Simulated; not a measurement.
# The cost of calculations on C16H8AgN8

C16H8AgN8 has 33 atoms, and is taken here with a charge of −1 and with spin multiplicity 1. A run at the PBE0-D4/def2-SVP level (407 basis functions) finished in 40 s, on 8 threads of an AMD EPYC 7R43 (Zen 3).

Neighbour distances: Ag–N 2.03 Å, C–N 1.34 to 1.38 Å, C–C 1.37 to 1.47 Å, C–H 1.10 Å. Single points, computed with an electronic-structure code. Settings: def2-SVP (407 functions); no search from other starts; density fitting; core potential. Each one ran with 8 threads of an AMD EPYC 7R43 (Zen 3).

| Method | Energy (hartree) | HOMO–LUMO gap (eV) | Wall time | Notes |
| --- | --- | --- | --- | --- |
| BLYP-D4 | −1198.56739 | 0.04 | 15 s | started from an earlier run |
| PBE-D4 | −1197.68731 | 0.03 | 14 s | started from an earlier run |
| PBE0-D4 | −1197.65145 | 1.12 | 40 s |  |

No ratio to PBE-D4 is drawn for PBE0-D4, since the runs differ in settings. The highest filled level lies above zero in at least one run, where the extra charge is then held only by the finite basis.

The PBE0-D4 run was launched with `dft run in.yaml --threads 8 --pin off --events-out ev --progress --plain --max-ram 19148MiB`.

Times are wall-clock times, each measured once on a shared host, where other jobs can slow it. The times of the program are those of a development build of December 2026. The results hold for the settings shown, and need not be converged.
